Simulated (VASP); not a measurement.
# Li: results and run times by method

The system is a crystal of composition Li. A relaxation of cell and atoms at the r²SCAN level (2 atoms, 22×22×22 k mesh) finished in 42 min in VASP, with 1 MPI rank on an AMD EPYC (Zen 5).

Starting cell: 2 atoms, space group I4_1/amd, edges of 4.056 Å, angles of 97.4°, 97.4° and 137.8°, 20.91 Å³ per atom. Relaxations of cell and atoms, computed with VASP 6.6.1. Settings: plane waves to 600 eV with PAW (Li_sv); a 22×22×22 k mesh; no spin polarisation.

| Method | Relaxed volume (Å³/atom) | Gap (eV) | Wall time | Hardware |
| --- | --- | --- | --- | --- |
| PBE | 20.01 | none | 6.2 min | 1 MPI rank, Intel Xeon Platinum 8375C (Ice Lake) |
| PBEsol | 20.12 | none | 6.5 min | 1 MPI rank, Intel Xeon |
| r²SCAN | 20.78 | none | 42 min | 1 MPI rank, AMD EPYC (Zen 5) |

No ratio to PBE is drawn for r²SCAN, since the runs differ in hardware and settings. The cell relaxes to 20.78 Å³ per atom with r²SCAN, against 20.01 with PBE. The time of r²SCAN includes a first step with PBE, which took 2.0 min.

Each step of the r²SCAN run was launched with `mpirun -np 1 vasp_std > vasp.out`.

Each time is the wall time of a single run on a shared host, where other jobs can slow it. The results hold for the settings shown, and need not be converged.
